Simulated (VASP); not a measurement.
# NaCaCeBiO6 at 2 levels of theory: results, times and hardware

The system is a crystal of composition NaCaCeBiO6. A run at the r²SCAN level (20 atoms, 4×4×3 k mesh) took 68 min in VASP, with 1 MPI rank on an AMD EPYC (Zen 4).

Cell: 20 atoms, space group P-4n2, edges of 5.896, 5.896 and 8.642 Å, angles of 90°, 15.02 Å³ per atom. Single points with forces, stress and field gradients, run with VASP 6.6.1. Settings: plane waves to 520 eV with PAW (Bi_d, Ca_sv, Ce, Na_pv, O); a 4×4×3 k mesh; no spin polarisation.
- PBE: 51 min with 1 MPI rank on an Intel Xeon Platinum 8259CL (Cascade Lake); gap 1.56 eV, pressure −0.5 GPa, largest force 0.148 eV/Å
- r²SCAN: 68 min with 1 MPI rank on an AMD EPYC (Zen 4); gap 1.89 eV, pressure −3.9 GPa, largest force 0.409 eV/Å

No ratio is drawn from the two times, since the runs differ in hardware. The gap is 0.33 eV wider with r²SCAN than with PBE. The time of r²SCAN includes a first step with PBE, which took 24 min.

Each step of the r²SCAN run was launched with `mpirun -np 1 vasp_std > vasp.out`.

Times are wall-clock times, each measured once on a shared host, where other jobs can slow it. Gaps are read on the k mesh, which can miss the band edges. The results hold for the settings shown, and need not be converged.
